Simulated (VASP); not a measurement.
# What PBE and r²SCAN cost for TiH2

The system is a crystal of composition TiH2. A run at the r²SCAN level (6 atoms, 12×12×8 k mesh) finished in 4.4 min in VASP, with 1 MPI rank on an AMD EPYC (Zen 5). Every run below took under five minutes.

Cell: 6 atoms, space group P6_3/mmc, edges of 3.072, 3.072 and 5.214 Å, angles of 90°, 90° and 120°, 7.10 Å³ per atom. Single points with forces and stress, run with VASP 6.6.1. Settings: a 12×12×8 k mesh; no spin polarisation. Each run used 1 MPI rank on an AMD EPYC (Zen 5).
- PBE (plane waves to 500 eV with PAW (H, Ti_sv)): 57 s; no gap, pressure −0.1 GPa
- r²SCAN (plane waves to 550 eV with PAW (H, Ti_sv); also fields on a grid): 4.4 min; no gap, pressure −1.4 GPa

No ratio is drawn from the two times, since the runs differ in settings. The time of r²SCAN includes a first step with PBE, which took 55 s.

Each step of the r²SCAN run was launched with `mpirun -np 1 vasp_std > vasp.out`.

Each time is the wall time of a single run on a host shared with other jobs, which makes it rough. Results belong to these settings; their convergence is not shown here.
